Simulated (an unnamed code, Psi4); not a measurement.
# The cost of calculations on C2H3S

C2H3S has 6 atoms, and is taken here with a charge of +1 and with spin multiplicity 1. A run at the CCSD(T)/def2-TZVPP level (146 basis functions) took 7.0 s in the unnamed code, on 2 threads of an Intel Xeon at 2.6 GHz. Every run below took under a minute.

Neighbour distances: C–S 1.59 Å, C–C 1.28 Å, S–H 1.36 Å, C–H 1.09 Å. Single points, computed with the unnamed code. Settings: def2-TZVPP (146 functions). Hardware for each run: 2 threads of an Intel Xeon at 2.6 GHz.

| Method | Energy (hartree) | Correlation energy (hartree) | HOMO–LUMO gap (eV) | Wall time | Notes |
| --- | --- | --- | --- | --- | --- |
| PBE-D4 | −475.62058 | – | – | 0.90 s |  |
| r²SCAN-D4 | −475.81450 | – | – | 1.6 s |  |
| B3LYP-D4 | −475.91552 | – | – | 1.2 s |  |
| PBE0-D4 | −475.65310 | – | 6.16 | 1.1 s |  |
| ωB97M-V | −475.82912 | – | – | 3.2 s |  |
| CCSD(T) | −475.23949 | −0.52224 | – | 7.0 s | 7 frozen orbitals |

On like hardware and at like settings, ωB97M-V took about 1.9 times as long as r²SCAN-D4, and CCSD(T) about 4.2 times.

Another geometry was used too. Neighbour distances: C–S 1.69 Å, C–C 1.30 Å, S–H 1.34 Å, C–H 1.08 to 1.09 Å. Single points, computed with Psi4 1.11.

| Method | Basis | Energy (hartree) | HOMO–LUMO gap (eV) | Notes |
| --- | --- | --- | --- | --- |
| PBE | def2-SVPD (91 functions) | −475.35602 | 1.84 |  |
| TPSS | def2-SVPD (91 functions) | −475.67174 | 1.97 |  |
| B3LYP | 6-31G* (55 functions) | −475.80044 | 3.50 | Cartesian functions |

The CCSD(T)/def2-TZVPP run was launched with `dft run in.yaml --threads 2 --pin off --events-out ev --progress --plain --max-ram 4352MiB`.

Times are wall-clock times, each measured once on a host shared with other jobs, which makes it rough. The unnamed code was a development build of December 2026, and later builds may differ in speed. Unless noted, its times include a search for a lower state from other starts. The results hold for the settings shown, and need not be converged.
